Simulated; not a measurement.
# The cost of calculations on C4H6BrCl

C4H6BrCl (SMILES C=C(Br)C(C)Cl) has 12 atoms, and is taken here as neutral and with spin multiplicity 1. A run at the r²SCAN-D4/def2-SVP level (136 basis functions) finished in 1.8 s, on 4 threads of an Arm Neoverse V1. Every run below took under ten seconds.

Neighbour distances: C–Br 1.92 Å, C–Cl 1.79 Å, C–C 1.32 to 1.52 Å, C–H 1.08 to 1.09 Å. Single points, computed with an electronic-structure code. Each one ran with 4 threads of an Arm Neoverse V1.

| Method | Basis | Energy (hartree) | Wall time | Notes |
| --- | --- | --- | --- | --- |
| r²SCAN-D4 | def2-SVP (136 functions) | −3189.67010 | 1.8 s | no search from other starts |
| HF | STO-3G (53 functions) | −3152.33106 | 0.20 s |  |

No cost ratio is given, since the runs differ in settings.

The r²SCAN-D4/def2-SVP run was launched with `dft run input.yaml --threads 4 --pin off --max-ram 7830MiB --events-out events.jsonl --progress --plain --runs-dir runs`.

Times are wall-clock times, each measured once on a shared host, where other jobs can slow it. The program was a development build of December 2026, and later builds may differ in speed. Unless noted, its times include a search for a lower state from other starts. The results hold for the settings shown, and need not be converged.
